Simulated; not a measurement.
# Timings for CuSiH2SF: HF and r²SCAN

CuSiH2SF has 6 atoms, and is taken here with a charge of +1 and with spin multiplicity 2. A run at the r²SCAN-D4/def2-SVP level (91 basis functions) needed 3.6 s, on 2 threads of an Arm Neoverse V1. Every run below took under a minute.

Neighbour distances include: Cu–Si 2.31 Å, Si–S 2.22 Å, Si–F 1.61 Å, S–H 1.33 Å. Single points, run with an electronic-structure code. Settings: unrestricted. Each one ran with 2 threads of an Arm Neoverse V1.
- r²SCAN-D4 (def2-SVP, 91 functions; no search from other starts): 3.6 s; energy −2428.38106 hartree
- HF (STO-3G, 43 functions): 12 s; energy −2398.29983 hartree

No cost ratio is given, since the runs differ in settings. ⟨S²⟩ of the unrestricted determinant reaches 2.34, against 0.75 for a pure spin state.

The r²SCAN-D4/def2-SVP run was launched with `dft run input.yaml --threads 2 --pin off --max-ram 4350MiB --events-out events.jsonl --progress --plain --runs-dir runs`.

Times are wall-clock times, each measured once on a shared host, where other jobs can slow it. The times of the program are those of a development build of December 2026. Unless noted, its times include a search for a lower state from other starts. Results belong to these settings; their convergence is not shown here.
